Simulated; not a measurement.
# Timings for CH6FGeNO: HF and r²SCAN

CH6FGeNO (SMILES CN.[H][O+]=[Ge-][F]) has 11 atoms, and is taken here as neutral and with spin multiplicity 1. A run at the r²SCAN-D4/def2-SVP level (118 basis functions) finished in 6.9 s, on 2 threads of an AMD EPYC (Zen 3).

Neighbour distances include: Ge–F 1.89 Å, Ge–O 1.79 Å, C–N 1.45 Å, O–H 0.95 Å. No bond of normal length joins CH5N and GeHOF, which come within 2.44 Å. Single points, computed with an electronic-structure code. Hardware for each run: 2 threads of an AMD EPYC (Zen 3).

| Method | Basis | Energy (hartree) | Wall time | Notes |
| --- | --- | --- | --- | --- |
| r²SCAN-D4 | def2-SVP (118 functions) | −2347.99737 | 6.9 s | no search from other starts |
| HF | STO-3G (44 functions) | −2318.24870 | 1.7 s |  |

No ratio is drawn from the two times, since the runs differ in settings.

The r²SCAN-D4/def2-SVP run was launched with `dft run input.yaml --threads 2 --pin off --max-ram 4350MiB --events-out events.jsonl --progress --plain --runs-dir runs`.

Times are wall-clock times, each measured once on a host shared with other jobs, which makes it rough. The times of the program are those of a development build of December 2026. Unless noted, its times include a search for a lower state from other starts. The results hold for the settings shown, and need not be converged.
